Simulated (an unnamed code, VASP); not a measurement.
# What LDA cost for Ba

The system is a crystal of composition Ba.

Starting cell: 2 atoms, space group P6_3/mmc, edges of 4.470, 4.470 and 7.300 Å, angles of 90°, 90° and 120°, 63.16 Å³ per atom. Relaxations of cell and atoms, run with VASP 6.6.1. Settings: no spin polarisation.
- LDA (plane waves to 500 eV with PAW (Ba_sv); 6×6×3 mesh): 52 s with 1 MPI rank on an Intel Xeon; relaxed volume 54.44 Å³/atom, no gap
- PBEsol-D3(BJ) (plane waves to 500 eV with PAW (Ba_sv); 12×12×7 mesh): 7.0 min with 1 MPI rank on an AMD EPYC (Zen 5); relaxed volume 52.91 Å³/atom, no gap
- r²SCAN (plane waves to 550 eV with PAW (Ba_sv); 11×11×6 mesh): 28 min with 1 MPI rank on an AMD EPYC (Zen 5); relaxed volume 66.95 Å³/atom, no gap

No ratio to LDA is drawn for r²SCAN, since the runs differ in hardware and settings. The time of r²SCAN includes a first relaxation with PBE, which took 2.7 min.

Starting cell: 2 atoms, space group P6_3/mmc, edges of 4.478, 4.478 and 7.314 Å, angles of 90°, 90° and 120°, 63.51 Å³ per atom. Relaxation at fixed volume, computed with the unnamed code. Settings: plane waves to 600 eV with PAW; a 6×6×4 k mesh; no spin polarisation. HSE06 result: no gap.

The HSE06 run was launched with `dft run input.yaml --threads 4 --pin off --max-ram 8192MiB --backend cpu --events-out ev --progress --plain --runs-dir out`.

Times are wall-clock times, each measured once on a shared host, where other jobs can slow it. The unnamed code was a development build of December 2026. The results hold for the settings shown, and need not be converged.
